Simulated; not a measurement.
# CH2OSi: results and run times by method

CH2OSi has 5 atoms, and is taken here as neutral and with spin multiplicity 1. A run at the CCSD(T)/def2-TZVPP level (132 basis functions) took 6.5 s, on 2 threads of an AMD EPYC 7B13 (Zen 3). Every run below took under ten seconds.

Neighbour distances: Si–C 1.63 Å, C–O 1.46 Å, O–H 0.97 Å. Single points, computed with an electronic-structure code. Settings: def2-TZVPP (132 functions). Each run used 2 threads of an AMD EPYC 7B13 (Zen 3).
- PBE-D4: 0.85 s; energy −403.60669 hartree
- r²SCAN-D4: 1.5 s; energy −403.78553 hartree
- B3LYP-D4: 1.1 s; energy −403.90077 hartree
- PBE0-D4: 1.0 s; energy −403.62518 hartree, HOMO–LUMO gap 4.11 eV
- ωB97M-V: 2.9 s; energy −403.82031 hartree
- CCSD(T) (7 frozen orbitals): 6.5 s; energy −403.21778 hartree, correlation energy −0.55536 hartree

At the same numerical settings on the same kind of machine, ωB97M-V took about 1.9 times as long as r²SCAN-D4, and CCSD(T) about 4.3 times.

The CCSD(T) run was launched with `dft run in.yaml --threads 2 --pin off --events-out ev --progress --plain --max-ram 4352MiB`.

Times are wall-clock times, each measured once on a shared host, where other jobs can slow it. The program was a development build of December 2026, and later builds may differ in speed. Unless noted, its times include a search for a lower state from other starts. The results hold for the settings shown, and need not be converged.
